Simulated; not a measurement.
# How long does r²SCAN take for Ca2SeS?

The system is a periodic cell of composition Ca2SeS. A run at the r²SCAN level (64 atoms, 1×1×1 shifted k mesh) finished in 8.0 s, on one NVIDIA GB300 GPU and 8 threads of an Arm Neoverse V2.

Cell: 64 atoms, space group C2, edges of 11.507 Å, angles of 90°, 23.81 Å³ per atom. Single point with forces, populations and analysis of states, run with an electronic-structure code. Settings: plane waves to 500 eV with PAW; a 1×1×1 shifted k mesh; no spin polarisation; symmetry off. r²SCAN took 8.0 s on one NVIDIA GB300 GPU and 8 threads of an Arm Neoverse V2. Result: gap 3.26 eV, largest force 0.040 eV/Å.

Starting cell: 64 atoms, space group P1, edges of 11.502 Å, angles of 90°, 23.77 Å³ per atom. Relaxation of the atoms and part of the cell, computed with an electronic-structure code. Further output: populations. Settings: plane waves to 420 eV with PAW; a 1×1×1 shifted k mesh; no spin polarisation; symmetry off. PBEsol took 8.1 s on one NVIDIA GB300 GPU and 8 threads of an Arm Neoverse V2. Result: relaxed volume 23.81 Å³/atom, gap 2.72 eV.

The r²SCAN run was launched with `dft run in.yaml --threads 8 --pin off --max-ram 118750MiB --runs-dir r --events-out ev --progress --plain --backend cuda --devices 0,`.

Each time is the wall time of a single run on a shared host, where other jobs can slow it. Other jobs may have used the GPU too. The times of the program are those of a development build of December 2026. Gaps are read on the k mesh, which can miss the band edges. The results hold for the settings shown, and need not be converged.
